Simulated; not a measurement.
# Ag2BiSbTe4 at 2 levels of theory: results, times and hardware

The system is a crystal of composition Ag2BiSbTe4. A run at the r²SCAN level (8 atoms, 6×6×6 k mesh) took 2.2 min, on 2 threads of an Arm Neoverse N1.

Cell: 8 atoms, space group I-4m2, edges of 6.196, 6.196 and 7.557 Å, angles of 114.2°, 114.2° and 90°, 29.55 Å³ per atom. Single points with forces, stress, Bader charges and fields on a grid, computed with an electronic-structure code. Settings: plane waves to 500 eV with PAW; a 6×6×6 k mesh; no spin polarisation. Each run used 2 threads of an Arm Neoverse N1.

| Method | Gap (eV) | Pressure (GPa) | Largest force (eV/Å) | Wall time |
| --- | --- | --- | --- | --- |
| PBE | none | −0.1 | 0.123 | 1.8 min |
| r²SCAN | none | −0.9 | 0.050 | 2.2 min |

No cost ratio is given, since the runs differ in settings.

The r²SCAN run was launched with `dft run input.yaml --threads 2 --pin off --max-ram 4096MiB --backend cpu --events-out ev --progress --plain --runs-dir out`.

Each time is the wall time of a single run on a host shared with other jobs, which makes it rough. The program was a development build of December 2026, and later builds may differ in speed. The results hold for the settings shown, and need not be converged.
